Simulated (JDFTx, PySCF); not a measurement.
# How long does G₀W₀@PBE0 take for GeH2BrF?

The system is GeH2BrF in a periodic box. A run at the G₀W₀@PBE0 level (5 atoms, 1×1×1 k mesh) finished in 26 s in PySCF, on 2 threads of an Intel Xeon at 2.7 GHz, building on an earlier run.

Cell: 5 atoms, edges of 13.000, 12.000 and 12.000 Å, angles of 90°. Single points, run with PySCF 2.14.0. Settings: Gaussian basis def2-svp (all-electron); a 1×1×1 k mesh; no spin polarisation; integrals read from an earlier run. Hardware for each run: 2 threads of an Intel Xeon at 2.7 GHz.
- RPA@PBE (19 frozen bands; time includes a second solve with a finite-size correction): 41 s; correlation energy −5.017 eV/atom
- G₀W₀@PBE0 (19 frozen bands): 26 s; gap 12.87 eV

No ratio is drawn from the two times, because of a start from an earlier run. The 12.87 eV of G₀W₀@PBE0 is a quasiparticle gap; its starting point has 8.23 eV.

The cell is the same as above. Single point with forces, run with JDFTx 1.7.0 (patched build). Settings: plane waves to 1143 eV with PseudoDojo-SR-LDA-0.4.1-standard with smoothed tails; a 1×1×1 k mesh; no spin polarisation. LDA result: gap 5.29 eV, largest force 0.275 eV/Å.

The G₀W₀@PBE0 run was launched with `OMP_NUM_THREADS=2 python -u run.py > log`.

Times are wall-clock times, each measured once on a shared host, where other jobs can slow it. Gaps lie between the cell's highest filled and lowest empty level on the k mesh. The results hold for the settings shown, and need not be converged.
